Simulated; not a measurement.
# CH2CaNaS: results and run times by method

CH2CaNaS has 6 atoms, and is taken here with a charge of −1 and with spin multiplicity 1. A run at the r²SCAN-D4/def2-SVPD level (108 basis functions) finished in 3.3 s, on 2 threads of an Arm Neoverse V2. Every run below took under ten seconds.

Neighbour distances include: Ca–S 2.82 Å, Na–Ca 2.97 Å, Na–S 3.26 Å, C–S 1.57 Å. Single points, run with an electronic-structure code. Hardware for each run: 2 threads of an Arm Neoverse V2.

| Method | Basis | Energy (hartree) | Wall time | Notes |
| --- | --- | --- | --- | --- |
| r²SCAN-D4 | def2-SVPD (108 functions) | −1276.85129 | 3.3 s | no search from other starts |
| HF | STO-3G (38 functions) | −1261.14282 | 0.20 s |  |

No cost ratio is given, since the runs differ in settings.

The r²SCAN-D4/def2-SVPD run was launched with `dft run input.yaml --threads 2 --pin off --max-ram 4350MiB --events-out events.jsonl --progress --plain --runs-dir runs`.

Times are wall-clock times, each measured once on a shared host, where other jobs can slow it. The program was a development build of December 2026, and later builds may differ in speed. Unless noted, its times include a search for a lower state from other starts. The results hold for the settings shown, and need not be converged.
